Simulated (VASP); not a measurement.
# The cost of calculations on Sr

The system is a crystal of composition Sr. A relaxation of cell and atoms at the r²SCAN level (1 atom, 14×14×14 k mesh) needed 6.6 min in VASP, with 1 MPI rank on an AMD EPYC (Zen 5). Every run below took under ten minutes.

Starting cell: 1 atom, space group Pm-3m, edges of 3.911 Å, angles of 90°, 59.82 Å³ per atom. Relaxations of cell and atoms, run with VASP 6.6.1. Settings: a 14×14×14 k mesh; no spin polarisation. Each one ran with 1 MPI rank on an AMD EPYC (Zen 5).

| Method | Basis | Relaxed volume (Å³/atom) | Gap (eV) | Wall time |
| --- | --- | --- | --- | --- |
| PBEsol | PAW (Sr_sv), 500 eV | 52.83 | none | 1.8 min |
| r²SCAN | PAW (Sr_sv), 600 eV | 54.91 | none | 6.6 min |

No ratio is drawn from the two times, since the runs differ in settings. The time of r²SCAN includes a first step with PBE, which took 23 s.

Each step of the r²SCAN run was launched with `mpirun -np 1 vasp_std > vasp.out`.

Each time is the wall time of a single run on a shared host, where other jobs can slow it. The results hold for the settings shown, and need not be converged.
